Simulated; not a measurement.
# Li32GeCl31: results and run times by method

The system is a supercell of composition Li32GeCl31 with a charge of −3 per cell. A run at the HSE06 level (64 atoms, 1×1×1 shifted k mesh) took 12 s, on one NVIDIA GB200 GPU and 8 threads of an Arm Neoverse V2. Every run below took under a minute.

Cell: 64 atoms, edges of 10.133 Å, angles of 90°, 16.26 Å³ per atom. Single points with forces, populations and analysis of states, run with an electronic-structure code. Settings: a 1×1×1 shifted k mesh; no spin polarisation; symmetry off. Each one ran with one NVIDIA GB200 GPU and 8 threads of an Arm Neoverse V2.
- r²SCAN (plane waves to 500 eV with PAW): 3.2 s; gap 2.21 eV, largest force 0.071 eV/Å
- HSE06 (plane waves to 420 eV with PAW): 12 s; gap 2.64 eV, largest force 0.046 eV/Å

No ratio is drawn from the two times, since the runs differ in settings.

The HSE06 run was launched with `dft run in.yaml --threads 8 --pin off --max-ram 118750MiB --runs-dir r --events-out ev --progress --plain --backend cuda --devices 0, --max-vram 170GiB`.

Times are wall-clock times, each measured once on a shared host, where other jobs can slow it. Other jobs may have used the GPU too. The times of the program are those of a development build of December 2026. Gaps lie between the cell's highest filled and lowest empty level on the k mesh. The results hold for the settings shown, and need not be converged.
